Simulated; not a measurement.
# Timings for Hg2SeO: PBE and r²SCAN

The system is a crystal of composition Hg2SeO. A run at the r²SCAN level (8 atoms, 6×6×6 k mesh) took 53 s, on 2 threads of an Arm Neoverse V1. Every run below took under a minute.

Cell: 8 atoms, space group I-42d, edges of 6.938 Å, angles of 131.7°, 131.7° and 70.6°, 22.78 Å³ per atom. Single points with forces, stress and bands on a path, run with an electronic-structure code. Settings: a 6×6×6 k mesh; no spin polarisation. Each run used 2 threads of an Arm Neoverse V1.

| Method | Basis | Gap (eV) | Pressure (GPa) | Largest force (eV/Å) | Wall time |
| --- | --- | --- | --- | --- | --- |
| PBE | PAW, 420 eV | 0.06 | 2.6 | 0.104 | 24 s |
| r²SCAN | PAW, 500 eV | 0.06 | 0.0 | 0.001 | 53 s |

No ratio is drawn from the two times, since the runs differ in settings.

The r²SCAN run was launched with `dft run input.yaml --threads 2 --pin off --max-ram 3686MiB --backend cpu --events-out ev --progress --plain --runs-dir out`.

Times are wall-clock times, each measured once on a host shared with other jobs, which makes it rough. The times of the program are those of a development build of December 2026. Gaps are read on the k mesh, which can miss the band edges. Results belong to these settings; their convergence is not shown here.
